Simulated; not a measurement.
# What HF and r²SCAN cost for CH7B2Si

CH7B2Si (SMILES CBB[SiH2+]) has 11 atoms, and is taken here with a charge of +1 and with spin multiplicity 1. A run at the r²SCAN-D4/def2-SVP level (95 basis functions) finished in 0.80 s, on 2 threads of an Intel Xeon 6975P-C (Granite Rapids). Every run below took under ten seconds.

Neighbour distances include: B–Si 1.93 Å, B–C 1.56 Å, B–B 1.61 Å, Si–H 1.47 Å. Single points, run with an electronic-structure code. Each run used 2 threads of an Intel Xeon 6975P-C (Granite Rapids).

| Method | Basis | Energy (hartree) | HOMO–LUMO gap (eV) | Wall time | Notes |
| --- | --- | --- | --- | --- | --- |
| r²SCAN-D4 | def2-SVP (95 functions) | −380.88476 | 2.93 | 0.80 s | no search from other starts |
| HF | STO-3G (31 functions) | −375.58762 | – | 0.08 s |  |

No ratio is drawn from the two times, since the runs differ in settings.

The r²SCAN-D4/def2-SVP run was launched with `dft run input.yaml --threads 2 --pin off --max-ram 4350MiB --events-out events.jsonl --progress --plain --runs-dir runs`.

Times are wall-clock times, each measured once on a host shared with other jobs, which makes it rough. The program was a development build of December 2026, and later builds may differ in speed. Unless noted, its times include a search for a lower state from other starts. The results hold for the settings shown, and need not be converged.
